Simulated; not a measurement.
# What PBE and CCSD(T) cost for SiH2O2F

SiH2O2F has 6 atoms, and is taken here with a charge of −1 and with spin multiplicity 1. A run at the CCSD(T)/def2-TZVPPD level (202 basis functions) finished in 99 s, on 2 threads of an Arm Neoverse V2.

Neighbour distances: Si–O 1.64 Å, O–H 1.03 Å. No bond of normal length joins SiH2O2 and F, which come within 1.47 Å. Single points, run with an electronic-structure code. Settings: def2-TZVPPD (202 functions). Each run used 2 threads of an Arm Neoverse V2.

| Method | Energy (hartree) | Correlation energy (hartree) | HOMO–LUMO gap (eV) | Wall time | Notes |
| --- | --- | --- | --- | --- | --- |
| PBE-D4 | −540.88335 | – | – | 2.2 s |  |
| r²SCAN-D4 | −541.13149 | – | – | 5.0 s |  |
| B3LYP-D4 | −541.30483 | – | – | 3.8 s |  |
| PBE0-D4 | −540.89449 | – | 5.64 | 3.1 s |  |
| ωB97M-V | −541.19085 | – | – | 10 s |  |
| CCSD(T) | −540.43050 | −0.92862 | – | 99 s | 8 frozen orbitals |

With matching settings and hardware, r²SCAN-D4 took about 2.2 times as long as PBE-D4, ωB97M-V about 4.4 times and CCSD(T) about 44 times.

The CCSD(T) run was launched with `dft run in.yaml --threads 2 --pin off --events-out ev --progress --plain --max-ram 4352MiB`.

Times are wall-clock times, each measured once on a shared host, where other jobs can slow it. The times of the program are those of a development build of December 2026. Unless noted, its times include a search for a lower state from other starts. The results hold for the settings shown, and need not be converged.
